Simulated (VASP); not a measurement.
# What LDA and r²SCAN cost for FePO4

The system is a periodic cell of composition FePO4. A run at the r²SCAN+U level (24 atoms, 3×4×5 k mesh) took 7.5 min in VASP, on one NVIDIA H100 GPU and 4 MPI ranks on an AMD EPYC 7R13 (Zen 3).

Cell: 24 atoms, space group Pnma, edges of 9.680, 5.819 and 4.760 Å, angles of 90°, 11.17 Å³ per atom. Single points with forces and stress, run with VASP 6.6.1. Settings: a 3×4×5 k mesh. Each one ran with one NVIDIA H100 GPU and 4 MPI ranks on an AMD EPYC 7R13 (Zen 3).

| Method | Basis | Gap (eV) | Pressure (GPa) | Largest force (eV/Å) | Net moment (μB) | Wall time | Notes |
| --- | --- | --- | --- | --- | --- | --- | --- |
| LDA+U | PAW (Fe, O, P), 520 eV | 0.99 | −26.3 | 6.017 | 20.00 | 10 min | U = 4 eV on Fe; spin-polarised; also populations and field gradients |
| PBEsol+U | PAW (Fe, O, P), 520 eV | 0.75 | −20.6 | 5.776 | 20.00 | 11 min | U = 2 eV on Fe; spin-polarised; also populations and field gradients |
| r²SCAN+U | PAW (Fe, O, P), 660 eV | none | −29.9 | 6.469 | – | 7.5 min | U = 3.1 eV on Fe; no spin polarisation |

No ratio to LDA+U is drawn for r²SCAN+U, since the runs differ in settings. The forces show that the atoms are well away from equilibrium. The time of r²SCAN+U includes a first step with PBE, which took 4.3 min. A busy host probably lengthened the run of LDA+U.

Each step of the r²SCAN+U run was launched with `mpirun -np 4 vasp_std > vasp.out`.

Each time is the wall time of a single run on a host shared with other jobs, which makes it rough. Other jobs may have used the GPU too. Gaps are read on the k mesh, which can miss the band edges. Results belong to these settings; their convergence is not shown here.
